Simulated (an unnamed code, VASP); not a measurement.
# How long does r²SCAN take for MgC?

The system is a crystal of composition MgC. A run at the r²SCAN level (2 atoms, 18×18×18 k mesh) took 14 min in VASP, with 1 MPI rank on an AMD EPYC 7R13 (Zen 3).

Cell: 2 atoms, space group R-3m, edges of 3.604 Å, angles of 47.1°, 11.47 Å³ per atom. Single point with forces, stress and fields on a grid, computed with VASP 6.6.1. Settings: plane waves to 660 eV with PAW (C, Mg); an 18×18×18 k mesh; no spin polarisation. r²SCAN took 14 min with 1 MPI rank on an AMD EPYC 7R13 (Zen 3). Result: no gap, pressure −0.6 GPa.

The time of r²SCAN includes a first step with PBE, which took 2.6 min. A busy host probably lengthened the run of r²SCAN.

Another cell: 4 atoms, space group R-3m, edges of 6.491 Å, angles of 33.6°, 18.61 Å³ per atom. Single point with forces, stress and populations, run with the unnamed code. Settings: plane waves to 420 eV with PAW; a 6×6×6 k mesh; spin-polarised; PBE. Result: no gap, pressure 1.0 GPa, largest force 2.570 eV/Å, net moment 3.41 μB.

The forces show that the atoms are well away from equilibrium.

Starting cell: 2 atoms, space group R-3m, edges of 4.144 Å, angles of 42.1°, 14.44 Å³ per atom. Relaxation of cell and atoms, computed with VASP 6.6.1. Settings: plane waves to 660 eV with PAW (C, Mg); a 9×9×9 k mesh; no spin polarisation. r²SCAN took 17 min with 1 MPI rank on an AMD EPYC 7R13 (Zen 3). Result: relaxed volume 11.41 Å³/atom, no gap.

The time of r²SCAN includes a first relaxation with PBE, which took 3.1 min. A busy host probably lengthened the run of r²SCAN.

Each step of the r²SCAN (single point) run was launched with `mpirun -np 1 vasp_std > vasp.out`.

Each time is the wall time of a single run on a shared host, where other jobs can slow it. The unnamed code was a development build of December 2026. Results belong to these settings; their convergence is not shown here.
